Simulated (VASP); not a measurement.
# How long does r²SCAN take for Si3Bi2Te2?

The system is a crystal of composition Si3Bi2Te2. A run at the r²SCAN level (7 atoms, 12×12×4 k mesh) took 23 min in VASP, with 1 MPI rank on an AMD EPYC (Zen 5).

Cell: 7 atoms, space group P-6m2, edges of 4.148, 4.148 and 13.462 Å, angles of 90°, 90° and 120°, 28.66 Å³ per atom. Single points with forces and stress, run with VASP 6.6.1. Settings: a 12×12×4 k mesh; no spin polarisation.

| Method | Basis | Gap (eV) | Pressure (GPa) | Largest force (eV/Å) | Wall time | Hardware |
| --- | --- | --- | --- | --- | --- | --- |
| PBE | PAW (Bi_d, Si, Te), 500 eV | none | 0.0 | 0.007 | 4.0 min | 1 MPI rank, Intel Xeon |
| r²SCAN | PAW (Bi_d, Si, Te), 550 eV | none | −0.9 | 0.226 | 23 min | 1 MPI rank, AMD EPYC (Zen 5) |

No ratio is drawn from the two times, since the runs differ in hardware and settings. The time of r²SCAN includes a first step with PBE, which took 5.1 min.

Each step of the r²SCAN run was launched with `mpirun -np 1 vasp_std > vasp.out`.

Each time is the wall time of a single run on a host shared with other jobs, which makes it rough. Results belong to these settings; their convergence is not shown here.
